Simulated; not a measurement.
# C13H28O4Se at 6 levels of theory: results, times and hardware

C13H28O4Se (SMILES COCCOCCOCCOCCCCCC[SeH]) has 46 atoms, and is taken here as neutral and with spin multiplicity 1. A run at the RPA@PBE/def2-SVP level (410 basis functions) took 10 s, on one NVIDIA H100 GPU and 2 threads of an AMD EPYC 7R13 (Zen 3), building on an earlier run.

Neighbour distances include: C–Se 1.98 Å, C–O 1.41 to 1.43 Å, C–C 1.53 Å, Se–H 1.49 Å. Single points, run with an electronic-structure code. Settings: no search from other starts; started from an earlier run. Each run used one NVIDIA H100 GPU and 2 threads of an AMD EPYC 7R13 (Zen 3).

| Method | Basis | Energy (hartree) | Correlation energy (hartree) | HOMO–LUMO gap (eV) | Wall time | Notes |
| --- | --- | --- | --- | --- | --- | --- |
| PBE-D4 | def2-SVP (410 functions) | −3212.38724 | – | 4.43 | 3.0 s | density fitting |
| r²SCAN-D4 | def2-TZVP (743 functions) | −3214.46369 | – | 4.88 | 4.9 s | density fitting |
| PBE0-D4 | def2-SVP (410 functions) | −3212.55303 | – | 6.74 | 3.6 s | density fitting |
| MP2 | def2-SVP (410 functions) | −3209.72182 | −2.81990 | – | 6.5 s | 26 frozen orbitals |
| RPA@PBE | def2-SVP (410 functions) | −3211.27358 | −4.52850 | – | 10 s | 26 frozen orbitals |

No ratio to PBE-D4/def2-SVP is drawn for the higher levels, because of different settings or a start from an earlier run. A busy host probably lengthened several of these runs.

Another geometry was used too. Neighbour distances include: C–Se 2.22 Å, C–O 1.58 to 1.60 Å, C–C 1.71 to 1.72 Å, Se–H 1.66 Å. The geometry need not be a minimum. Single point with forces, computed with an electronic-structure code. Settings: def2-mTZVP (463 functions); no search from other starts; density fitting. PBE0-DH (26 frozen orbitals) took 12 s on one NVIDIA H100 GPU and 2 threads of an AMD EPYC 7R13 (Zen 3). Result: energy −3212.84015 hartree.

The RPA@PBE/def2-SVP run was launched with `dft run in.yaml --threads 2 --pin off --events-out ev --progress --plain --max-ram 22528MiB --backend cuda --devices 0, --max-vram 18GiB`.

Each time is the wall time of a single run on a shared host, where other jobs can slow it. Other jobs may have used the GPU too. The program was a development build of December 2026, and later builds may differ in speed. The results hold for the settings shown, and need not be converged.
